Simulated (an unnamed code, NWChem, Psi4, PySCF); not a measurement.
# Si2H6 at 16 levels of theory: results, times and hardware

Si2H6 (SMILES [SiH3][SiH3]) has 8 atoms, and is taken here as neutral and with spin multiplicity 3, which need not be its ground state. A run at the CCSD(T)/aug-cc-pVDZ level (108 basis functions) took 2.6 min in the unnamed code, on 1 thread of an Intel Xeon Platinum 8259CL (Cascade Lake).

Neighbour distances: Si–Si 2.34 Å, Si–H 1.49 Å. Single points, computed with the unnamed code. Settings: aug-cc-pVDZ (108 functions); unrestricted. Each run used 1 thread of an Intel Xeon Platinum 8259CL (Cascade Lake).

| Method | Energy (hartree) | Correlation energy (hartree) | Wall time | Notes |
| --- | --- | --- | --- | --- |
| PBE | −582.01475 | – | 2.5 min |  |
| revPBE | −582.21390 | – | 2.6 min |  |
| HF | −581.09835 | – | 52 s |  |
| HSE06 | −582.06270 | – | 4.5 min |  |
| PBE0 | −582.07660 | – | 3.4 min |  |
| r²SCAN0 | −582.26310 | – | 4.3 min |  |
| B2PLYP | −582.05182 | – | 4.2 min | 10 frozen orbitals |
| MP2 | −581.31046 | −0.21212 | 47 s | 10 frozen orbitals |
| RPA@PBE | −581.54618 | −0.48224 | 2.7 min | 10 frozen orbitals |
| CCSD(T) | −581.37364 | −0.27529 | 2.6 min | 10 frozen orbitals |

No ratio to PBE is drawn for the higher levels, because of different settings or searches for a lower state. MP2 gives 77 % of the correlation energy of CCSD(T).

The geometry is the same as above. Single points, computed with Psi4 1.11. Settings: aug-cc-pVDZ (108 functions); unrestricted.

| Method | Energy (hartree) | Correlation energy (hartree) | Hardware | Notes |
| --- | --- | --- | --- | --- |
| BLYP | −582.30117 | – | 1 thread, Intel Xeon Platinum 8259CL (Cascade Lake) | also forces |
| r²SCAN | −582.27030 | – | 1 thread, Intel Xeon Platinum 8259CL (Cascade Lake) | also forces |
| HF | −581.07762 | – | 1 thread, Intel Xeon Platinum 8259CL (Cascade Lake) | also forces |
| TPSSh | −582.38127 | – | 1 thread, Intel Xeon Platinum 8259CL (Cascade Lake) | also forces |
| B2PLYP | −582.05182 | – | 1 thread, AMD EPYC 9R45 (Zen 5) | 10 frozen orbitals; density fitting for correlation |
| MP2 | −581.30183 | −0.22421 | 1 thread, Intel Xeon Platinum 8259CL (Cascade Lake) | 10 frozen orbitals |
| MP3 | −581.34541 | −0.26779 | 1 thread, Intel Xeon Platinum 8259CL (Cascade Lake) | 10 frozen orbitals |
| CCSD(T) | −581.36466 | −0.28703 | 1 thread, AMD EPYC 7R43 (Zen 3) | 10 frozen orbitals |

MP2 gives 78 % of the correlation energy of CCSD(T).

The geometry is the same as above. Single points, run with PySCF 2.14.0. Settings: aug-cc-pVDZ (108 functions); unrestricted. Each one ran with 1 thread of an Arm Neoverse V2.

| Method | Energy (hartree) | Correlation energy (hartree) | Notes |
| --- | --- | --- | --- |
| PBE | −582.01476 | – |  |
| r²SCAN | −582.27035 | – |  |
| B3LYP | −582.36483 | – |  |
| B2PLYP | −582.03573 | – | 10 frozen orbitals |
| CCSD(T) | −581.35820 | −0.28107 | 10 frozen orbitals |

The geometry is the same as above. Single points, run with NWChem 7.3.0. Settings: aug-cc-pVDZ (108 functions); unrestricted.

| Method | Energy (hartree) | Hardware | Notes |
| --- | --- | --- | --- |
| r²SCAN | −582.27027 | 1 thread, AMD EPYC 9R45 (Zen 5) |  |
| ωB97X | −582.27845 | 1 thread, Intel Xeon Platinum 8488C (Sapphire Rapids) |  |
| B2PLYP | −582.03573 | 1 thread, Intel Xeon Platinum 8259CL (Cascade Lake) | 10 frozen orbitals |

No ratio to r²SCAN is drawn for ωB97X or B2PLYP, since the runs differ in hardware.

The CCSD(T) (unnamed code) run was launched with `dft run molecule.yaml --threads 1 --pin off --max-ram 3480MiB --events-out events.jsonl --progress --plain --runs-dir runs`.

Times are wall-clock times, each measured once on a host shared with other jobs, which makes it rough. The times of the unnamed code are those of a development build of December 2026. Unless noted, its times include a search for a lower state from other starts. Results belong to these settings; their convergence is not shown here.
